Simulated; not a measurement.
# The cost of calculations on YWSb3

The system is a crystal of composition YWSb3. A relaxation of cell and atoms at the r²SCAN+rVV10 level (10 atoms, 6×6×6 k mesh) finished in 4.7 min, on 4 threads of an Arm Neoverse V1. Every run below took under five minutes.

Starting cell: 10 atoms, space group Cmmm, edges of 12.161, 12.161 and 4.598 Å, angles of 90°, 90° and 157.1°, 26.47 Å³ per atom. Relaxation of cell and atoms, computed with an electronic-structure code. Settings: plane waves to 500 eV with PAW; a 6×6×6 k mesh; no spin polarisation. r²SCAN+rVV10 took 4.7 min on 4 threads of an Arm Neoverse V1. Result: relaxed volume 26.92 Å³/atom, no gap.

Starting cell: 10 atoms, space group Cmmm, edges of 13.267, 13.267 and 4.933 Å, angles of 90°, 90° and 158.8°, 31.38 Å³ per atom. Relaxation of cell and atoms, computed with an electronic-structure code. Settings: plane waves to 420 eV with PAW; a 4×4×4 k mesh; no spin polarisation. PBEsol took 74 s on 4 threads of an Arm Neoverse V1. Result: relaxed volume 26.47 Å³/atom, no gap.

The r²SCAN+rVV10 run was launched with `dft run input.yaml --threads 4 --pin off --max-ram 4608MiB --backend cpu --events-out ev --progress --plain --runs-dir out`.

Times are wall-clock times, each measured once on a host shared with other jobs, which makes it rough. The times of the program are those of a development build of December 2026. The results hold for the settings shown, and need not be converged.
